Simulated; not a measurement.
# How long does r²SCAN take for ZrPt8?

The system is a crystal of composition ZrPt8. A relaxation of cell and atoms at the r²SCAN level (9 atoms, 10×10×10 k mesh) took 3.3 min, on 4 threads of an Arm Neoverse V2. Every run below took under ten minutes.

Starting cell: 9 atoms, space group I4/mmm, edges of 6.336 Å, angles of 95.7°, 95.7° and 143.2°, 16.05 Å³ per atom. Relaxations of cell and atoms, run with an electronic-structure code. Settings: a 10×10×10 k mesh; no spin polarisation.

| Method | Basis | Relaxed volume (Å³/atom) | Gap (eV) | Wall time | Hardware |
| --- | --- | --- | --- | --- | --- |
| PBE | PAW, 420 eV | 16.05 | none | 6.6 min | 1 thread, Arm Neoverse V1 |
| r²SCAN | PAW, 500 eV | 15.72 | none | 3.3 min | 4 threads, Arm Neoverse V2 |

No cost ratio is given, since the runs differ in hardware and settings.

The r²SCAN run was launched with `dft run input.yaml --threads 4 --pin off --max-ram 8192MiB --backend cpu --events-out ev --progress --plain --runs-dir out`.

Each time is the wall time of a single run on a host shared with other jobs, which makes it rough. The times of the program are those of a development build of December 2026. Results belong to these settings; their convergence is not shown here.
